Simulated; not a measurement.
# How long does B2GP-PLYP take for Cd4H14Se4?

Cd4H14Se4 has 22 atoms, and is taken here as neutral and with spin multiplicity 1. A run at the B2GP-PLYP/def2-mTZVP level (318 basis functions) took 8.5 s, on one NVIDIA H100 GPU and 2 threads of an AMD EPYC 7R13 (Zen 3). Every run below took under ten seconds.

Neighbour distances include: Cd–Cd 3.10 to 3.25 Å, Cd–Se 2.60 to 3.21 Å, Cd–H 1.68 to 2.00 Å, Se–H 1.48 to 1.50 Å. No bond of normal length joins Cd4H12Se4 and H2, which come within 2.40 Å. Single points, computed with an electronic-structure code. Settings: core potential. Hardware for each run: one NVIDIA H100 GPU and 2 threads of an AMD EPYC 7R13 (Zen 3).
- PBE-D4 (def2-SVP, 322 functions; no search from other starts; started from an earlier run): 4.9 s; energy −10282.88616 hartree, HOMO–LUMO gap 3.85 eV
- r²SCAN-D4 (def2-TZVP, 436 functions; no search from other starts; density fitting; started from an earlier run): 4.2 s; energy −10285.86604 hartree, HOMO–LUMO gap 4.25 eV
- PBE0-D4 (def2-SVP, 322 functions; no search from other starts; started from an earlier run): 6.5 s; energy −10283.17422 hartree, HOMO–LUMO gap 5.71 eV
- B2GP-PLYP (def2-mTZVP, 318 functions; 36 frozen orbitals; unrestricted): 8.5 s; energy −10282.17136 hartree

No ratio to PBE-D4/def2-SVP is drawn for r²SCAN-D4/def2-TZVP, PBE0-D4/def2-SVP or B2GP-PLYP/def2-mTZVP, because of different settings or a start from an earlier run.

The B2GP-PLYP/def2-mTZVP run was launched with `dft run in.yaml --threads 2 --pin off --events-out ev --progress --plain --max-ram 32768MiB --backend cuda --devices 0, --max-vram 18GiB`.

Each time is the wall time of a single run on a shared host, where other jobs can slow it. Other jobs may have used the GPU too. The times of the program are those of a development build of December 2026. Unless noted, its times include a search for a lower state from other starts. The results hold for the settings shown, and need not be converged.
